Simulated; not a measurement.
# What PBEsol and HSE06 cost for PtSi31C32

The system is a supercell of composition PtSi31C32. A run at the HSE06 level (64 atoms, 1×1×1 shifted k mesh) took 2.4 min, on 7 threads of an Arm Neoverse V2.

Cell: 64 atoms, edges of 8.714 Å, angles of 90°, 10.34 Å³ per atom. Single point with forces, populations and analysis of states, run with an electronic-structure code. Settings: plane waves to 420 eV with PAW; a 1×1×1 shifted k mesh; no spin polarisation; symmetry off. HSE06 took 2.4 min on 7 threads of an Arm Neoverse V2. Result: largest force 0.280 eV/Å.

At one k point in this cell, the results of HSE06 may be off.

Starting cell: 64 atoms, edges of 8.714 Å, angles of 90°, 10.34 Å³ per atom. Its atoms' positions may differ from those above. Relaxation of the atoms, run with an electronic-structure code. Further output: populations. Settings: plane waves to 420 eV with PAW; a 1×1×1 shifted k mesh; no spin polarisation; symmetry off. PBEsol took 33 s on 7 threads of an Arm Neoverse V2. Result: gap 0.30 eV.

The HSE06 run was launched with `dft run in.yaml --threads 7 --pin off --max-ram 13300MiB --runs-dir r --events-out ev --progress --plain`.

Times are wall-clock times, each measured once on a host shared with other jobs, which makes it rough. The program was a development build of December 2026, and later builds may differ in speed. Gaps lie between the cell's highest filled and lowest empty level on the k mesh. The 1×1×1 mesh is coarse, and a denser one would cost more. Results belong to these settings; their convergence is not shown here.
